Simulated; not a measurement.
# CH5BSi at 6 levels of theory: results, times and hardware

CH5BSi (SMILES B=C[SiH3]) has 8 atoms, and is taken here as neutral and with spin multiplicity 1. A run at the CCSD(T)/def2-TZVPP level (174 basis functions) finished in 19 s, on 2 threads of an Arm Neoverse V1.

Neighbour distances include: Si–C 1.85 Å, B–C 1.36 Å, Si–H 1.49 Å, C–H 1.08 Å. Single points, computed with an electronic-structure code. Settings: def2-TZVPP (174 functions). Each run used 2 threads of an Arm Neoverse V1.

| Method | Energy (hartree) | Correlation energy (hartree) | HOMO–LUMO gap (eV) | Wall time | Notes |
| --- | --- | --- | --- | --- | --- |
| PBE-D4 | −355.16859 | – | – | 1.6 s |  |
| r²SCAN-D4 | −355.35053 | – | – | 2.8 s |  |
| B3LYP-D4 | −355.46386 | – | – | 2.0 s |  |
| PBE0-D4 | −355.21126 | – | 5.81 | 2.0 s |  |
| ωB97M-V | −355.35785 | – | – | 7.5 s |  |
| CCSD(T) | −354.81253 | −0.44360 | – | 19 s | 7 frozen orbitals |

On like hardware and at like settings, r²SCAN-D4 took about 1.8 times as long as PBE-D4, ωB97M-V about 4.7 times and CCSD(T) about 12 times.

The CCSD(T) run was launched with `dft run in.yaml --threads 2 --pin off --events-out ev --progress --plain --max-ram 4352MiB`.

Times are wall-clock times, each measured once on a host shared with other jobs, which makes it rough. The times of the program are those of a development build of December 2026. Unless noted, its times include a search for a lower state from other starts. Results belong to these settings; their convergence is not shown here.
